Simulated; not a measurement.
# B2H2O2Cl4 at 2 levels of theory: results, times and hardware

B2H2O2Cl4 (SMILES Cl[B-]1(Cl)[OH+][B-](Cl)(Cl)[OH+]1) has 10 atoms, and is taken here as neutral and with spin multiplicity 3, which need not be its ground state. A run at the PBE0/def2-SVPD level (210 basis functions) finished in 2.1 min, on 2 threads of an Arm Neoverse V1. Every run below took under five minutes.

Neighbour distances: B–Cl 1.79 Å, B–O 1.54 Å, O–H 0.97 Å. Single point, run with an electronic-structure code. Settings: def2-SVPD (210 functions); unrestricted. PBE0 took 2.1 min on 2 threads of an Arm Neoverse V1. Result: energy −2040.64506 hartree.

Another geometry was used too. Neighbour distances: B–Cl 1.79 Å, B–O 1.56 Å, O–H 0.97 Å. Single point, run with an electronic-structure code. Settings: def2-SVP (138 functions); unrestricted; no search from other starts. r²SCAN-D4 took 13 s on 2 threads of an Arm Neoverse V1. Result: energy −2041.20919 hartree.

The PBE0/def2-SVPD run was launched with `dft run input.yaml --threads 2 --pin off --max-ram 6090MiB --events-out events.jsonl --progress --plain --runs-dir runs`.

Each time is the wall time of a single run on a shared host, where other jobs can slow it. The program was a development build of December 2026, and later builds may differ in speed. Unless noted, its times include a search for a lower state from other starts. The results hold for the settings shown, and need not be converged.
